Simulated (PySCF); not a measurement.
# The cost of calculations on C7H12O

C7H12O (SMILES COC12CCC(C1)C2) has 20 atoms, and is taken here as neutral and with spin multiplicity 1. An NMR calculation at the PBE0/6-311G** level (216 basis functions) needed 60 s in PySCF, on 1 thread of an Arm Neoverse N1. Every run below took under five minutes.

Neighbour distances: C–O 1.39 to 1.41 Å, C–C 1.53 to 1.55 Å, C–H 1.09 to 1.10 Å. NMR calculations, run with PySCF 2.14.0 (with in-house routines). Settings: 6-311G** (216 functions); density fitting. Each one ran with 1 thread of an Arm Neoverse N1.

| Method | Mean C shielding (ppm) | Mean H shielding (ppm) | HOMO–LUMO gap (eV) | Wall time | Notes |
| --- | --- | --- | --- | --- | --- |
| BP86 | 139.1 | 29.94 | 6.29 | 2.4 min |  |
| PBE0 | 145.4 | 30.01 | 8.43 | 60 s | also field gradients |

No cost ratio is given, since the runs differ in settings.

Times are wall-clock times, each measured once on a shared host, where other jobs can slow it. Results belong to these settings; their convergence is not shown here.
